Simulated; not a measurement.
# How long does r²SCAN take for CH3BCl2Ge?

CH3BCl2Ge has 8 atoms, and is taken here as neutral and with spin multiplicity 1. A run at the r²SCAN-D4/def2-SVP level (111 basis functions) needed 1.8 s, on 2 threads of an Intel Xeon Platinum 8259CL (Cascade Lake).

Neighbour distances include: Ge–Cl 2.17 to 2.57 Å, Ge–C 2.20 Å, B–Cl 1.77 Å, B–C 1.50 Å. Single points, run with an electronic-structure code. Each run used 2 threads of an Intel Xeon Platinum 8259CL (Cascade Lake).

| Method | Basis | Energy (hartree) | HOMO–LUMO gap (eV) | Wall time | Notes |
| --- | --- | --- | --- | --- | --- |
| r²SCAN-D4 | def2-SVP (111 functions) | −3061.53385 | 3.60 | 1.8 s | no search from other starts |
| HF | STO-3G (49 functions) | −3024.50067 | – | 0.40 s |  |

No ratio is drawn from the two times, since the runs differ in settings.

The r²SCAN-D4/def2-SVP run was launched with `dft run input.yaml --threads 2 --pin off --max-ram 4350MiB --events-out events.jsonl --progress --plain --runs-dir runs`.

Each time is the wall time of a single run on a shared host, where other jobs can slow it. The times of the program are those of a development build of December 2026. Unless noted, its times include a search for a lower state from other starts. The results hold for the settings shown, and need not be converged.
